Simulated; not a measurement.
Timings for C3H8OSi2: HF and r²SCAN

C3H8OSi2 (SMILES [SiH3]C1=C[SiH2]OC1) has 14 atoms, and is taken here as neutral and with spin multiplicity 1. A run at the r²SCAN-D4/def2-SVP level (132 basis functions) finished in 1.9 s, on 4 threads of an Arm Neoverse V1. Every run below took under ten seconds.

Neighbour distances include: Si–O 1.64 Å, Si–C 1.88 Å, C–O 1.40 Å, C–C 1.33 to 1.50 Å. Single points, run with an electronic-structure code. Each run used 4 threads of an Arm Neoverse V1.

Method     Basis                     Energy (hartree)  Wall time  Notes
r²SCAN-D4  def2-SVP (132 functions)  −772.84987        1.9 s      no search from other starts
HF         STO-3G (46 functions)     −761.93612        0.18 s

No ratio is drawn from the two times, since the runs differ in settings.

The r²SCAN-D4/def2-SVP run was launched with:
    dft run input.yaml --threads 4 --pin off --max-ram 7830MiB --events-out events.jsonl --progress --plain --runs-dir runs

Each time is the wall time of a single run on a shared host, where other jobs can slow it. The times of the program are those of a development build of December 2026. Unless noted, its times include a search for a lower state from other starts. The results hold for the settings shown, and need not be converged.
